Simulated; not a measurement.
# What PBE and CCSD(T) cost for CH4SiZn

CH4SiZn has 7 atoms, and is taken here as neutral and with spin multiplicity 1. A run at the CCSD(T)/def2-TZVPP level (193 basis functions) finished in 38 s, on 2 threads of an Intel Xeon Platinum 8488C (Sapphire Rapids). Every run below took under a minute.

Neighbour distances include: Zn–Si 2.90 Å, Zn–C 2.00 Å, Si–C 1.83 Å, Zn–H 1.54 Å. Single points, run with an electronic-structure code. Settings: def2-TZVPP (193 functions). Each one ran with 2 threads of an Intel Xeon Platinum 8488C (Sapphire Rapids).

| Method | Energy (hartree) | Correlation energy (hartree) | HOMO–LUMO gap (eV) | Wall time | Notes |
| --- | --- | --- | --- | --- | --- |
| PBE-D4 | −2108.88073 | – | – | 1.9 s |  |
| r²SCAN-D4 | −2109.28173 | – | – | 3.3 s |  |
| B3LYP-D4 | −2109.43680 | – | – | 2.8 s |  |
| PBE0-D4 | −2108.93061 | – | 3.82 | 3.0 s |  |
| ωB97M-V | −2109.20700 | – | – | 7.0 s |  |
| CCSD(T) | −2107.68949 | −0.81328 | – | 38 s | 15 frozen orbitals |

At the same numerical settings on the same kind of machine, r²SCAN-D4 took about 1.7 times as long as PBE-D4, ωB97M-V about 3.7 times and CCSD(T) about 20 times.

The CCSD(T) run was launched with `dft run in.yaml --threads 2 --pin off --events-out ev --progress --plain --max-ram 4352MiB`.

Times are wall-clock times, each measured once on a shared host, where other jobs can slow it. The times of the program are those of a development build of December 2026. Unless noted, its times include a search for a lower state from other starts. The results hold for the settings shown, and need not be converged.
